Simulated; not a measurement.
# C11H21N: results and run times by method

C11H21N has 33 atoms, and is taken here with a charge of −1 and with spin multiplicity 2. A run at the B2PLYP/6-31G* level (210 basis functions) took 87 s, on 4 threads of an Arm Neoverse V2.

Neighbour distances: C–N 1.19 to 1.42 Å, C–C 1.53 to 1.54 Å, C–H 1.11 Å. Single points, run with an electronic-structure code. Settings: unrestricted; no search from other starts. Hardware for each run: 4 threads of an Arm Neoverse V2.

| Method | Basis | Energy (hartree) | Wall time | Notes |
| --- | --- | --- | --- | --- |
| PBE-D4 | def2-SVP (273 functions) | −485.46357 | 25 s | started from an earlier run |
| PBE0-D4 | def2-SVP (273 functions) | −485.52950 | 36 s |  |
| r²SCANh-D4 | def2-SVP (273 functions) | −485.77564 | 1.7 min | started from an earlier run |
| B2PLYP | 6-31G* (210 functions) | −485.96640 | 87 s | 12 frozen orbitals; scalar-relativistic; also forces |

No ratio to PBE-D4/def2-SVP is drawn for PBE0-D4/def2-SVP, r²SCANh-D4/def2-SVP or B2PLYP/6-31G*, because of different settings or a start from an earlier run. The highest filled level lies above zero in at least one run, where the extra charge is then held only by the finite basis.

The B2PLYP/6-31G* run was launched with `dft run in.yaml --threads 4 --pin off --events-out ev --progress --plain --max-ram 6963MiB`.

Each time is the wall time of a single run on a shared host, where other jobs can slow it. The program was a development build of December 2026, and later builds may differ in speed. The results hold for the settings shown, and need not be converged.
